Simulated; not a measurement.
# Timings for Ni2Cu3: PBE and r²SCAN

The system is a crystal of composition Ni2Cu3. A run at the r²SCAN level (5 atoms, 20×20×20 k mesh) took 7.1 min, on 4 threads of an Intel Xeon at 2.7 GHz.

Cell: 5 atoms, space group I4/mmm, edges of 9.138 Å, angles of 164.1°, 164.1° and 22.6°, 11.49 Å³ per atom. Single points with forces, stress and populations, computed with an electronic-structure code. Settings: spin-polarised.

| Method | Basis | k mesh | Gap (eV) | Pressure (GPa) | Largest force (eV/Å) | Net moment (μB) | Wall time | Hardware | Notes |
| --- | --- | --- | --- | --- | --- | --- | --- | --- | --- |
| PBE | PAW, 420 eV | 10×10×10 | none | 0.1 | 0.006 | 0.93 | 24 s | 4 threads, Arm Neoverse V2 |  |
| r²SCAN | PAW, 500 eV | 20×20×20 | none | −6.5 | 0.154 | 1.28 | 7.1 min | 4 threads, Intel Xeon at 2.7 GHz | also bands on a path, DOS and Bader charges |

No ratio is drawn from the two times, since the runs differ in hardware and settings.

The r²SCAN run was launched with `dft run input.yaml --threads 4 --pin off --max-ram 8192MiB --backend cpu --events-out ev --progress --plain --runs-dir out`.

Each time is the wall time of a single run on a host shared with other jobs, which makes it rough. The times of the program are those of a development build of December 2026. With spin, its times can include a search for a lower state. Some runs may not have reached the lowest state. Results belong to these settings; their convergence is not shown here.
